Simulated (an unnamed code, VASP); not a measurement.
# The cost of calculations on Zn2AsP3

The system is a periodic cell of composition Zn2AsP3. A relaxation of cell and atoms at the r²SCAN+rVV10 level (6 atoms, 6×8×4 k mesh) finished in 2.0 h in VASP, with 1 MPI rank on an Intel Xeon.

Starting cell: 6 atoms, edges of 4.576, 2.890 and 7.423 Å, angles of 90°, 89.9° and 90°, 16.36 Å³ per atom. Relaxation of cell and atoms, run with VASP 6.6.1. Settings: plane waves to 550 eV with PAW (As, P, Zn); a 6×8×4 k mesh; no spin polarisation. r²SCAN+rVV10 took 2.0 h with 1 MPI rank on an Intel Xeon. Result: relaxed volume 16.52 Å³/atom, no gap.

The time of r²SCAN+rVV10 includes a first relaxation with PBE, which took 35 min.

Starting cell: 12 atoms, space group P1, edges of 4.613, 5.816 and 7.446 Å, angles of 89.6°, 90.6° and 89.9°, 16.64 Å³ per atom. Relaxation of cell and atoms, computed with the unnamed code. Settings: plane waves to 420 eV with PAW; a 4×4×2 k mesh; no spin polarisation; PBEsol. Result: relaxed volume 16.67 Å³/atom, no gap.

Each step of the r²SCAN+rVV10 run was launched with `mpirun -np 1 vasp_std > vasp.out`.

Times are wall-clock times, each measured once on a shared host, where other jobs can slow it. The unnamed code was a development build of December 2026. The results hold for the settings shown, and need not be converged.
